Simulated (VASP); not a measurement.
# What PBE and r²SCAN cost for In3As

The system is a crystal of composition In3As. A relaxation of cell and atoms at the r²SCAN-D4 level (4 atoms, 4×4×4 k mesh) took 13 min in VASP, with 1 MPI rank on an Intel Xeon Platinum 8259CL (Cascade Lake).

Starting cell: 4 atoms, space group Pm-3m, edges of 4.672 Å, angles of 90°, 25.49 Å³ per atom. Relaxations of cell and atoms, run with VASP 6.6.1. Settings: plane waves to 600 eV with PAW (As, In_d); no spin polarisation.

| Method | k mesh | Relaxed volume (Å³/atom) | Gap (eV) | Wall time | Hardware |
| --- | --- | --- | --- | --- | --- |
| PBE-D3(BJ) | 10×10×10 | 24.41 | none | 4.3 min | 1 MPI rank, Intel Xeon 6975P-C (Granite Rapids) |
| PBEsol-D3(BJ) | 10×10×10 | 22.86 | none | 5.4 min | 1 MPI rank, Intel Xeon 6975P-C (Granite Rapids) |
| r²SCAN-D4 | 4×4×4 | 24.32 | none | 13 min | 1 MPI rank, Intel Xeon Platinum 8259CL (Cascade Lake) |

No ratio to PBE-D3(BJ) is drawn for r²SCAN-D4, since the runs differ in hardware and settings. The time of r²SCAN-D4 includes a first step with PBE, which took 38 s. A busy host probably lengthened the run of PBE-D3(BJ).

Each step of the r²SCAN-D4 run was launched with `mpirun -np 1 vasp_std > vasp.out`.

Each time is the wall time of a single run on a host shared with other jobs, which makes it rough. Results belong to these settings; their convergence is not shown here.
